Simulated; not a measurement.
# The cost of calculations on Na21

Na21 has 21 atoms, and is taken here as neutral and with spin multiplicity 2. A run at the RPA@PBE/def2-SVP level (315 basis functions) needed 7.0 s, on one NVIDIA H100 GPU and 2 threads of an AMD EPYC 7R13 (Zen 3), building on an earlier run.

Neighbour distances: Na–Na 3.36 to 4.11 Å. Single points, run with an electronic-structure code. Settings: unrestricted; no search from other starts. Hardware for each run: one NVIDIA H100 GPU and 2 threads of an AMD EPYC 7R13 (Zen 3).

| Method | Basis | Energy (hartree) | Correlation energy (hartree) | Wall time | Notes |
| --- | --- | --- | --- | --- | --- |
| PBE | def2-SVP (315 functions) | −3404.72217 | – | 8.0 s | started from an earlier run |
| r²SCAN | def2-TZVP (672 functions) | −3407.69527 | – | 26 s | density fitting; started from an earlier run |
| HF | STO-3G (189 functions) | −3353.31124 | – | 1.9 s |  |
| PBE0 | def2-SVP (315 functions) | −3405.00548 | – | 11 s | started from an earlier run |
| B2PLYP | def2-TZVP (672 functions) | −3406.85297 | – | 19 s | 21 frozen orbitals; density fitting; started from an earlier run |
| MP2 | def2-SVP (315 functions) | −3398.08039 | −0.29886 | 7.0 s | 21 frozen orbitals; started from an earlier run |
| RPA@PBE | def2-SVP (315 functions) | −3398.48434 | −0.80980 | 7.0 s | 21 frozen orbitals; started from an earlier run |

No ratio to PBE/def2-SVP is drawn for the higher levels, because of different settings or a start from an earlier run. ⟨S²⟩ of the unrestricted determinant reaches 9.47, against 0.75 for a pure spin state.

The RPA@PBE/def2-SVP run was launched with `dft run in.yaml --threads 2 --pin off --events-out ev --progress --plain --max-ram 31744MiB --backend cuda --devices 0, --max-vram 18GiB`.

Times are wall-clock times, each measured once on a shared host, where other jobs can slow it. Other jobs may have used the GPU too. The program was a development build of December 2026, and later builds may differ in speed. The results hold for the settings shown, and need not be converged.
